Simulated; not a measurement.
# The cost of calculations on C3H6FN

C3H6FN (SMILES NCC=CF) has 11 atoms, and is taken here as neutral and with spin multiplicity 1. A run at the CCSD(T)/def2-TZVPP level (239 basis functions) needed 2.2 min, on 4 threads of an Arm Neoverse V2. Every run below took under five minutes.

Neighbour distances include: C–F 1.34 Å, C–N 1.46 Å, C–C 1.32 to 1.49 Å, N–H 1.01 Å. Single points, computed with an electronic-structure code. Each one ran with 4 threads of an Arm Neoverse V2.

| Method | Basis | Energy (hartree) | Correlation energy (hartree) | HOMO–LUMO gap (eV) | Dipole (D) | Wall time | Notes |
| --- | --- | --- | --- | --- | --- | --- | --- |
| PBE-D4 | def2-TZVPP (239 functions) | −272.28917 | – | 4.84 | 0.47 | 2.0 s | also forces |
| r²SCAN-D4 | def2-TZVPP (239 functions) | −272.45750 | – | 5.43 | 0.48 | 3.9 s | also forces |
| PBE0-D4 | def2-TZVPP (239 functions) | −272.30455 | – | 7.34 | – | 2.1 s |  |
| ωB97M-V | def2-TZVPP (239 functions) | −272.49768 | – | 11.59 | 0.46 | 8.5 s | also forces |
| ωB97X-V | def2-TZVPP (239 functions) | −272.51591 | – | 11.97 | – | 6.0 s |  |
| B2PLYP | def2-TZVPP (239 functions) | −272.39641 | – | – | – | 4.3 s | 5 frozen orbitals |
| MP2 | def2-QZVPP (465 functions) | −272.09889 | −1.02500 | – | – | 19 s | 5 frozen orbitals |
| CCSD(T) | def2-TZVPP (239 functions) | −272.08666 | −1.02528 | – | – | 2.2 min | 5 frozen orbitals |

On like hardware and at like settings, r²SCAN-D4/def2-TZVPP took about 2.0 times as long as PBE-D4/def2-TZVPP, and ωB97M-V/def2-TZVPP about 4.3 times. No ratio to PBE-D4/def2-TZVPP is drawn for the other higher levels, since the runs differ in settings.

The CCSD(T)/def2-TZVPP run was launched with `dft run in.yaml --threads 4 --pin off --events-out ev --progress --plain --max-ram 10444MiB`.

Each time is the wall time of a single run on a shared host, where other jobs can slow it. The times of the program are those of a development build of December 2026. Unless noted, its times include a search for a lower state from other starts. Results belong to these settings; their convergence is not shown here.
